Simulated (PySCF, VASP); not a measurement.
# BBrCl2 at 4 levels of theory: results, times and hardware

The system is BBrCl2 in a periodic box. A run at the G₀W₀@PBE0 level (4 atoms, 1×1×1 k mesh) needed 35 s in PySCF, on 2 threads of an Intel Xeon Platinum 8175M (Skylake), building on an earlier run.

Cell: 4 atoms, edges of 11.000, 12.000 and 12.000 Å, angles of 90°. Single points, computed with PySCF 2.14.0. Settings: Gaussian basis 6-31g* (all-electron); a 1×1×1 k mesh; no spin polarisation; integrals read from an earlier run. Each one ran with 2 threads of an Intel Xeon Platinum 8175M (Skylake).

| Method | Gap (eV) | Correlation energy (eV/atom) | Wall time | Notes |
| --- | --- | --- | --- | --- |
| RPA@PBE | – | −5.987 | 54 s | 20 frozen bands; time includes a second solve with a finite-size correction |
| G₀W₀@PBE0 | 10.49 | – | 35 s | 20 frozen bands |

No cost ratio is given, because of a start from an earlier run. The 10.49 eV of G₀W₀@PBE0 is a quasiparticle gap; its starting point has 6.65 eV.

Cell: 4 atoms, edges of 11.000, 12.000 and 12.000 Å, angles of 90°. Its atoms' positions may differ from those above. Single points with forces and stress, run with VASP 6.6.1. Settings: plane waves to 520 eV with PAW (B, Br, Cl); a 1×1×1 k mesh; no spin polarisation. Hardware for each run: 1 MPI rank on an AMD EPYC 9R45 (Zen 5).

| Method | Gap (eV) | Largest force (eV/Å) | Notes |
| --- | --- | --- | --- |
| PBE | 4.55 | 0.260 |  |
| r²SCAN0-D3(BJ) | 7.17 | 0.212 | PRECFOCK = Fast |

The gap is 2.62 eV wider with r²SCAN0-D3(BJ) than with PBE.

The G₀W₀@PBE0 run was launched with `OMP_NUM_THREADS=2 python -u run.py > log`.

Each time is the wall time of a single run on a host shared with other jobs, which makes it rough. Gaps lie between the cell's highest filled and lowest empty level on the k mesh. Results belong to these settings; their convergence is not shown here.
